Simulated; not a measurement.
Timings for C2HFO2: BLYP, CCSD(T) and more

C2HFO2 (SMILES O=C1OC1F) has 6 atoms, and is taken here as neutral and with spin multiplicity 1. A run at the CCSD(T)/def2-TZVPP level (169 basis functions) finished in 57 s, on 2 threads of an Arm Neoverse V1. Every run below took under a minute.

Neighbour distances: C–F 1.33 Å, C–O 1.18 to 1.46 Å, C–C 1.44 Å, C–H 1.09 Å. Single points, computed with an electronic-structure code. Hardware for each run: 2 threads of an Arm Neoverse V1.

Method     Basis                       Energy (hartree)  Correlation energy (hartree)  HOMO–LUMO gap (eV)  Dipole (D)  Wall time  Notes
BLYP-D4    def2-TZVPP (169 functions)  −327.15369        –                             5.05                –           1.6 s
revPBE-D4  def2-TZVPP (169 functions)  −327.11082        –                             5.05                –           1.6 s
B97M-V     def2-TZVPP (169 functions)  −327.11022        –                             5.82                –           7.5 s
r²SCAN-D4  def2-TZVPP (169 functions)  −327.03651        –                             5.57                2.52        3.9 s      also forces
BHLYP-D4   def2-TZVPP (169 functions)  −327.02652        –                             10.56               –           2.4 s
HSE06-D4   def2-TZVPP (169 functions)  −326.83593        –                             6.96                –           2.5 s
PBE0-D4    def2-TZVPP (169 functions)  −326.85028        –                             7.76                –           2.1 s
PBE-QIDH   def2-TZVPP (169 functions)  −326.79501        –                             –                   –           4.3 s      5 frozen orbitals
MP2        def2-QZVPP (315 functions)  −326.66854        −1.09708                      –                   –           13 s       5 frozen orbitals
RPA@PBE    def2-TZVPP (169 functions)  −327.02261        −1.52984                      –                   –           3.9 s      5 frozen orbitals
CCSD(T)    def2-TZVPP (169 functions)  −326.61631        −1.05898                      –                   –           57 s       5 frozen orbitals

On like hardware and at like settings, PBE-QIDH/def2-TZVPP took about 2.7 times as long as BLYP-D4/def2-TZVPP, RPA@PBE/def2-TZVPP about 2.4 times and CCSD(T)/def2-TZVPP about 35 times. No ratio to BLYP-D4/def2-TZVPP is drawn for r²SCAN-D4/def2-TZVPP or MP2/def2-QZVPP, since the runs differ in settings.

The CCSD(T)/def2-TZVPP run was launched with:
    dft run in.yaml --threads 2 --pin off --events-out ev --progress --plain --max-ram 4352MiB

Each time is the wall time of a single run on a host shared with other jobs, which makes it rough. The program was a development build of December 2026, and later builds may differ in speed. Unless noted, its times include a search for a lower state from other starts. Results belong to these settings; their convergence is not shown here.
